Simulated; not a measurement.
What HF and r²SCAN cost for C5H4ClNO2

C5H4ClNO2 (SMILES C=COc1ncoc1Cl) has 13 atoms, and is taken here as neutral and with spin multiplicity 1. A run at the r²SCAN-D4/def2-SVP level (150 basis functions) took 0.72 s, on 4 threads of an AMD EPYC 9R45 (Zen 5). Every run below took under ten seconds.

Neighbour distances include: C–Cl 1.70 Å, C–O 1.34 to 1.37 Å, C–N 1.29 to 1.37 Å, C–C 1.32 to 1.38 Å. Single points, computed with an electronic-structure code. Each run used 4 threads of an AMD EPYC 9R45 (Zen 5).

Method     Basis                     Energy (hartree)  Wall time  Notes
r²SCAN-D4  def2-SVP (150 functions)  −857.58880        0.72 s     no search from other starts
HF         STO-3G (53 functions)     −845.27324        0.14 s

No cost ratio is given, since the runs differ in settings.

The r²SCAN-D4/def2-SVP run was launched with:
    dft run input.yaml --threads 4 --pin off --max-ram 7830MiB --events-out events.jsonl --progress --plain --runs-dir runs

Each time is the wall time of a single run on a host shared with other jobs, which makes it rough. The times of the program are those of a development build of December 2026. Unless noted, its times include a search for a lower state from other starts. The results hold for the settings shown, and need not be converged.
